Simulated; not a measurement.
What r²SCAN and CCSD(T) cost for SiN2H4Te

SiN2H4Te (SMILES N=[Si](N)[TeH]) has 8 atoms, and is taken here as neutral and with spin multiplicity 1. A run at the CCSD(T)/def2-SVP level (92 basis functions) took 30 s, on 1 thread of an AMD EPYC (Zen 3). Every run below took under a minute.

Neighbour distances: Si–Te 2.52 Å, Si–N 1.60 to 1.70 Å, Te–H 1.67 Å, N–H 1.01 to 1.02 Å. Single points, run with an electronic-structure code. Settings: core potential. Each run used 1 thread of an AMD EPYC (Zen 3).

Method   Basis                       Energy (hartree)  Correlation energy (hartree)  HOMO–LUMO gap (eV)  Dipole (D)  Wall time  Notes
PBE0     def2-TZVPD (212 functions)  −669.28452        –                             5.43                2.77        32 s       also forces
MP2      def2-TZVPP (210 functions)  −668.25572        −1.00552                      –                   –           22 s       11 frozen orbitals
CCSD(T)  def2-SVP (92 functions)     −667.59340        −0.60559                      –                   –           30 s       11 frozen orbitals

No ratio to PBE0/def2-TZVPD is drawn for MP2/def2-TZVPP or CCSD(T)/def2-SVP, since the runs differ in settings.

Another geometry was used too. Neighbour distances: Si–Te 2.48 Å, Si–N 1.62 to 1.71 Å, Te–H 1.65 Å, N–H 1.00 to 1.01 Å. Single point, computed with an electronic-structure code. Settings: def2-SVP (92 functions); no search from other starts; core potential. r²SCAN-D4 took 6.3 s on 1 thread of an AMD EPYC (Zen 3). Result: energy −669.28647 hartree.

The CCSD(T)/def2-SVP run was launched with:
    dft run input.yaml --threads 1 --pin off --max-ram 2610MiB --events-out events.jsonl --progress --plain --runs-dir runs

Times are wall-clock times, each measured once on a shared host, where other jobs can slow it. The times of the program are those of a development build of December 2026. Unless noted, its times include a search for a lower state from other starts. The results hold for the settings shown, and need not be converged.
